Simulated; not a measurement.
# Timings for BaF2: PBE, HSE06 and more

The system is a crystal of composition BaF2. A run at the HSE06 level (3 atoms, 6×6×4 k mesh) finished in 23 s, on 2 threads of an AMD EPYC 9R45 (Zen 5).

Cell: 3 atoms, space group P-3m1, edges of 4.203, 4.203 and 5.454 Å, angles of 90°, 90° and 120°, 27.82 Å³ per atom. Single points with forces, stress, populations and fields on a grid, computed with an electronic-structure code. Settings: no spin polarisation. Each one ran with 2 threads of an AMD EPYC 9R45 (Zen 5).

| Method | Basis | k mesh | Gap (eV) | Pressure (GPa) | Largest force (eV/Å) | Wall time | Notes |
| --- | --- | --- | --- | --- | --- | --- | --- |
| PBE | PAW, 420 eV | 10×10×6 | 5.77 | 0.0 | 0.003 | 10 s | also bands on a path, DOS and Bader charges |
| r²SCAN | PAW, 500 eV | 10×10×6 | 6.46 | −0.7 | 0.090 | 2.9 s |  |
| HSE06 | PAW, 420 eV | 6×6×4 | 7.58 | −0.6 | 0.091 | 23 s |  |

No ratio to PBE is drawn for r²SCAN or HSE06, since the runs differ in settings.

Starting cell: 3 atoms, space group P-3m1, edges of 4.141, 4.141 and 5.231 Å, angles of 90°, 90° and 120°, 25.90 Å³ per atom. Relaxation of cell and atoms, computed with an electronic-structure code. Settings: plane waves to 500 eV with PAW; a 6×6×4 k mesh; no spin polarisation. r²SCAN+rVV10 took 72 s on 2 threads of an Arm Neoverse V1. Result: relaxed volume 19.40 Å³/atom, gap 6.69 eV.

The HSE06 run was launched with `dft run input.yaml --threads 2 --pin off --max-ram 2662MiB --backend cpu --events-out ev --progress --plain --runs-dir out`.

Times are wall-clock times, each measured once on a shared host, where other jobs can slow it. The program was a development build of December 2026, and later builds may differ in speed. Gaps are read on the k mesh, which can miss the band edges. The results hold for the settings shown, and need not be converged.
